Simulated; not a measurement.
# How long does r²SCAN take for GeSi2HF?

GeSi2HF (SMILES F[Si]=[Ge]=[SiH+]) has 5 atoms, and is taken here with a charge of +1 and with spin multiplicity 2. A run at the r²SCAN-D4/def2-SVP level (87 basis functions) finished in 3.3 s, on 2 threads of an Intel Xeon at 2.7 GHz.

Neighbour distances: Ge–Si 2.45 to 2.49 Å, Si–F 1.66 Å, Si–H 1.52 Å. Single points, run with an electronic-structure code. Settings: unrestricted. Each one ran with 2 threads of an Intel Xeon at 2.7 GHz.

| Method | Basis | Energy (hartree) | Wall time | Notes |
| --- | --- | --- | --- | --- |
| r²SCAN-D4 | def2-SVP (87 functions) | −2755.46256 | 3.3 s | no search from other starts |
| HF | STO-3G (42 functions) | −2721.32548 | 2.7 s |  |

No ratio is drawn from the two times, since the runs differ in settings. ⟨S²⟩ of the unrestricted determinant reaches 0.97, against 0.75 for a pure spin state.

The r²SCAN-D4/def2-SVP run was launched with `dft run input.yaml --threads 2 --pin off --max-ram 4350MiB --events-out events.jsonl --progress --plain --runs-dir runs`.

Each time is the wall time of a single run on a shared host, where other jobs can slow it. The times of the program are those of a development build of December 2026. Unless noted, its times include a search for a lower state from other starts. The results hold for the settings shown, and need not be converged.
